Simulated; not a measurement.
C3H2Si at 4 levels of theory: results, times and hardware

C3H2Si (SMILES C=C=C=[Si]) has 6 atoms, and is taken here as neutral and with spin multiplicity 3, which need not be its ground state. A run at the CCSD(T)/def2-TZVPP level (163 basis functions) took 2.2 min, on 2 threads of an Intel Xeon at 2.5 GHz (Skylake/Cascade Lake). Every run below took under five minutes.

Neighbour distances: Si–C 1.83 Å, C–C 1.25 to 1.34 Å, C–H 1.08 Å. Single points, run with an electronic-structure code. Settings: unrestricted. Hardware for each run: 2 threads of an Intel Xeon at 2.5 GHz (Skylake/Cascade Lake).

Method     Basis                    Energy (hartree)  Wall time  Notes
r²SCAN-D4  def2-SVP (70 functions)  −404.56756        2.7 s      no search from other starts
HF         STO-3G (26 functions)    −398.78891        0.91 s

No ratio is drawn from the two times, since the runs differ in settings. ⟨S²⟩ of the unrestricted determinant reaches 2.24, against 2.00 for a pure spin state.

Another geometry was used too. Neighbour distances: Si–C 1.80 Å, C–C 1.26 to 1.35 Å, C–H 1.10 Å. Single point, computed with an electronic-structure code. Settings: def2-TZVPP (163 functions); unrestricted. CCSD(T) (8 frozen orbitals) took 2.2 min on 2 threads of an Intel Xeon at 2.5 GHz (Skylake/Cascade Lake). Result: energy −404.17726 hartree, correlation energy −0.56920 hartree.

⟨S²⟩ of the unrestricted determinant reaches 2.18, against 2.00 for a pure spin state.

Another geometry was used too. Neighbour distances: Si–C 1.70 Å, C–C 1.29 to 1.32 Å, C–H 1.09 Å. Single point, run with an electronic-structure code. Settings: def2-TZVPD (172 functions); unrestricted. PBE0 took 15 s on 2 threads of an Intel Xeon at 2.5 GHz (Skylake/Cascade Lake). Result: energy −404.61832 hartree.

The CCSD(T)/def2-TZVPP run was launched with:
    dft run input.yaml --threads 2 --pin off --max-ram 4350MiB --events-out events.jsonl --progress --plain --runs-dir runs

Each time is the wall time of a single run on a host shared with other jobs, which makes it rough. The times of the program are those of a development build of December 2026. Unless noted, its times include a search for a lower state from other starts. The results hold for the settings shown, and need not be converged.
